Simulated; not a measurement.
# AlBHF3 at 6 levels of theory: results, times and hardware

AlBHF3 has 6 atoms, and is taken here as neutral and with spin multiplicity 1. A run at the CCSD(T)/def2-TZVPP level (180 basis functions) finished in 54 s, on 2 threads of an Arm Neoverse V2.

Neighbour distances: Al–F 1.65 Å, Al–B 2.15 Å, B–F 1.32 Å, Al–H 1.58 Å. Single points, run with an electronic-structure code. Settings: def2-TZVPP (180 functions). Each one ran with 2 threads of an Arm Neoverse V2.

| Method | Energy (hartree) | Correlation energy (hartree) | HOMO–LUMO gap (eV) | Wall time | Notes |
| --- | --- | --- | --- | --- | --- |
| PBE-D4 | −567.27776 | – | – | 1.6 s |  |
| r²SCAN-D4 | −567.57143 | – | – | 3.0 s |  |
| B3LYP-D4 | −567.77326 | – | – | 2.1 s |  |
| PBE0-D4 | −567.30309 | – | 6.77 | 2.0 s |  |
| ωB97M-V | −567.64371 | – | – | 7.5 s |  |
| CCSD(T) | −566.79115 | −0.95106 | – | 54 s | 9 frozen orbitals |

On like hardware and at like settings, r²SCAN-D4 took about 1.8 times as long as PBE-D4, ωB97M-V about 4.7 times and CCSD(T) about 34 times.

The CCSD(T) run was launched with `dft run in.yaml --threads 2 --pin off --events-out ev --progress --plain --max-ram 4352MiB`.

Times are wall-clock times, each measured once on a host shared with other jobs, which makes it rough. The program was a development build of December 2026, and later builds may differ in speed. Unless noted, its times include a search for a lower state from other starts. Results belong to these settings; their convergence is not shown here.
